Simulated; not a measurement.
# Li7Sb: results and run times by method

The system is a periodic cell of composition Li7Sb. A run at the r²SCAN level (8 atoms, 8×8×8 k mesh) took 54 s, on 4 threads of an Intel Xeon 6975P-C (Granite Rapids). Every run below took under a minute.

Cell: 8 atoms, edges of 4.524, 5.828 and 5.828 Å, angles of 108.5°, 90° and 90°, 18.21 Å³ per atom. Single points with forces, stress, bands on a path, DOS, Bader charges, populations and fields on a grid, run with an electronic-structure code. Settings: an 8×8×8 k mesh; no spin polarisation. Each run used 4 threads of an Intel Xeon 6975P-C (Granite Rapids).
- PBE (plane waves to 420 eV with PAW): 42 s; no gap, pressure 0.0 GPa, largest force 0.002 eV/Å
- r²SCAN (plane waves to 500 eV with PAW): 54 s; no gap, pressure 0.2 GPa, largest force 0.063 eV/Å

No cost ratio is given, since the runs differ in settings.

The r²SCAN run was launched with `dft run input.yaml --threads 4 --pin off --max-ram 8192MiB --backend cpu --events-out ev --progress --plain --runs-dir out`.

Each time is the wall time of a single run on a shared host, where other jobs can slow it. The program was a development build of December 2026, and later builds may differ in speed. Results belong to these settings; their convergence is not shown here.
